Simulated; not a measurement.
In4BiP3: results and run times by method

The system is a crystal of composition In4BiP3. A run at the r²SCAN level (8 atoms, 6×4×4 k mesh) finished in 58 s, on 2 threads of an Arm Neoverse N1. Every run below took under a minute.

Cell: 8 atoms, space group Amm2, edges of 4.312, 7.507 and 7.507 Å, angles of 70.5°, 90° and 90°, 28.64 Å³ per atom. Single points with forces and stress, computed with an electronic-structure code. Settings: a 6×4×4 k mesh; no spin polarisation. Hardware for each run: 2 threads of an Arm Neoverse N1.

Method  Basis        Gap (eV)  Pressure (GPa)  Largest force (eV/Å)  Wall time  Notes
PBE     PAW, 420 eV  none      1.7             0.079                 33 s       also bands on a path
r²SCAN  PAW, 500 eV  0.15      0.0             0.001                 58 s

No cost ratio is given, since the runs differ in settings.

The r²SCAN run was launched with:
    dft run input.yaml --threads 2 --pin off --max-ram 3686MiB --backend cpu --events-out ev --progress --plain --runs-dir out

Each time is the wall time of a single run on a shared host, where other jobs can slow it. The times of the program are those of a development build of December 2026. Gaps are read on the k mesh, which can miss the band edges. Results belong to these settings; their convergence is not shown here.
